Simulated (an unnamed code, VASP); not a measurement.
# Rb2BaO2 at 2 levels of theory: results, times and hardware

The system is a crystal of composition Rb2BaO2. A relaxation of cell and atoms at the r²SCAN+rVV10 level (5 atoms, 6×6×2 k mesh) needed 2.7 min in the unnamed code, on 2 threads of an Intel Xeon Platinum 8259CL (Cascade Lake).

Starting cell: 5 atoms, space group P-3m1, edges of 3.979, 3.979 and 9.948 Å, angles of 90°, 90° and 120°, 27.28 Å³ per atom. Relaxation of cell and atoms, run with the unnamed code. Settings: plane waves to 500 eV with PAW; a 6×6×2 k mesh; no spin polarisation. r²SCAN+rVV10 took 2.7 min on 2 threads of an Intel Xeon Platinum 8259CL (Cascade Lake). Result: relaxed volume 24.20 Å³/atom, gap 1.57 eV.

Another cell: 10 atoms, space group C2/m, edges of 7.950, 3.976 and 10.111 Å, angles of 90.9°, 90° and 120°, 27.68 Å³ per atom. Single point with forces and stress, computed with VASP 6.6.1. Settings: plane waves to 600 eV with PAW (Ba_sv, O, Rb_sv); a 6×6×2 k mesh; no spin polarisation; PBEsol, with 1 MPI rank on an AMD EPYC (Zen 5). Result: gap 0.14 eV, pressure 0.6 GPa, largest force 0.100 eV/Å.

The r²SCAN+rVV10 run was launched with `dft run input.yaml --threads 2 --pin off --max-ram 2211MiB --backend cpu --events-out ev --progress --plain --runs-dir out`.

Times are wall-clock times, each measured once on a shared host, where other jobs can slow it. The times of the unnamed code are those of a development build of December 2026. Gaps are read on the k mesh, which can miss the band edges. Results belong to these settings; their convergence is not shown here.
